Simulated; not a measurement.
How long does CCSD(T) take for CFLiSi?

CFLiSi (SMILES F[C]1=[Si+][Li-]1) has 4 atoms, and is taken here as neutral and with spin multiplicity 1. A run at the CCSD(T)/def2-TZVPP level (123 basis functions) needed 6.0 s, on 2 threads of an Arm Neoverse V2. Every run below took under ten seconds.

Neighbour distances: Si–C 1.66 Å, Li–Si 2.46 Å, C–F 1.33 Å, Li–C 2.14 Å. Single points, run with an electronic-structure code. Hardware for each run: 2 threads of an Arm Neoverse V2.

Method   Basis                       Energy (hartree)  Correlation energy (hartree)  HOMO–LUMO gap (eV)  Dipole (D)  Wall time  Notes
PBE0     def2-TZVPD (137 functions)  −434.66100        –                             4.12                5.91        1.5 s      also forces
CCSD(T)  def2-TZVPP (123 functions)  −434.24895        −0.59981                      –                   –           6.0 s      7 frozen orbitals

No ratio is drawn from the two times, since the runs differ in settings.

Another geometry was used too. Neighbour distances: Si–C 1.74 Å, Li–Si 2.54 Å, C–F 1.40 Å, Li–C 1.97 Å. Single point, run with an electronic-structure code. Settings: def2-SVP (55 functions); no search from other starts. r²SCAN-D4 took 0.76 s on 2 threads of an Arm Neoverse V2. Result: energy −434.55125 hartree.

The CCSD(T)/def2-TZVPP run was launched with:
    dft run input.yaml --threads 2 --pin off --max-ram 4350MiB --events-out events.jsonl --progress --plain --runs-dir runs

Times are wall-clock times, each measured once on a shared host, where other jobs can slow it. The program was a development build of December 2026, and later builds may differ in speed. Unless noted, its times include a search for a lower state from other starts. Results belong to these settings; their convergence is not shown here.
